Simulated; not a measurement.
# How long does CCSD(T) take for CH2BS?

CH2BS has 5 atoms, and is taken here as neutral and with spin multiplicity 2. A run at the CCSD(T)/def2-TZVPP level (132 basis functions) finished in 17 s, on 2 threads of an Arm Neoverse V1. Every run below took under a minute.

Neighbour distances: C–S 1.62 Å, B–C 1.35 Å, S–H 1.36 Å, B–H 1.17 Å. Single points, run with an electronic-structure code. Settings: def2-TZVPP (132 functions); unrestricted. Hardware for each run: 2 threads of an Arm Neoverse V1.
- PBE-D4: 4.6 s; energy −462.01828 hartree
- r²SCAN-D4: 11 s; energy −462.21165 hartree
- B3LYP-D4: 2.9 s; energy −462.30927 hartree
- PBE0-D4: 3.1 s; energy −462.05469 hartree
- ωB97M-V: 11 s; energy −462.22329 hartree
- CCSD(T) (7 frozen orbitals): 17 s; energy −461.64077 hartree, correlation energy −0.45865 hartree

No ratio to PBE-D4 is drawn for the higher levels, because of different settings or searches for a lower state.

The CCSD(T) run was launched with `dft run in.yaml --threads 2 --pin off --events-out ev --progress --plain --max-ram 4352MiB`.

Times are wall-clock times, each measured once on a host shared with other jobs, which makes it rough. The times of the program are those of a development build of December 2026. Unless noted, its times include a search for a lower state from other starts. The results hold for the settings shown, and need not be converged.
